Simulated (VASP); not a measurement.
The cost of calculations on Dy

The system is a crystal of composition Dy. A run at the HSE06 level (2 atoms, 4×4×2 k mesh) finished in 53 min in VASP, with 4 MPI ranks on an Intel Xeon Platinum 8375C (Ice Lake).

Cell: 2 atoms, space group P6_3/mmc, edges of 3.590, 3.590 and 5.647 Å, angles of 90°, 90° and 120°, 31.52 Å³ per atom. Single points with forces and stress, run with VASP 6.6.1. Settings: no spin polarisation. Each one ran with 1 MPI rank on an Intel Xeon.

Method  Basis             k mesh   Gap (eV)  Pressure (GPa)  Wall time
PBE     PAW (Dy), 600 eV  10×10×6  none      −0.3            2.6 min
r²SCAN  PAW (Dy), 800 eV  8×8×5    none      0.3             12 min

No cost ratio is given, since the runs differ in settings. The time of r²SCAN includes a first step with PBE, which took 2.4 min.

Another cell: 2 atoms, space group P6_3/mmc, edges of 3.601, 3.601 and 5.698 Å, angles of 90°, 90° and 60°, 32.00 Å³ per atom. Single point with forces, stress and populations, computed with VASP 6.6.1. Settings: plane waves to 520 eV with PAW (Dy); a 4×4×2 k mesh; spin-polarised. HSE06 took 53 min with 4 MPI ranks on an Intel Xeon Platinum 8375C (Ice Lake). Result: no gap, pressure 1.2 GPa, net moment 11.60 μB.

The time of HSE06 includes a first step with PBE, which took 90 s. A busy host probably lengthened the run of HSE06.

Each step of the HSE06 run was launched with:
    mpirun -np 4 vasp_std > vasp.out

Times are wall-clock times, each measured once on a host shared with other jobs, which makes it rough. The 4×4×2 mesh is coarse, and a denser one would cost more. Some runs may not have reached the lowest state. The results hold for the settings shown, and need not be converged.
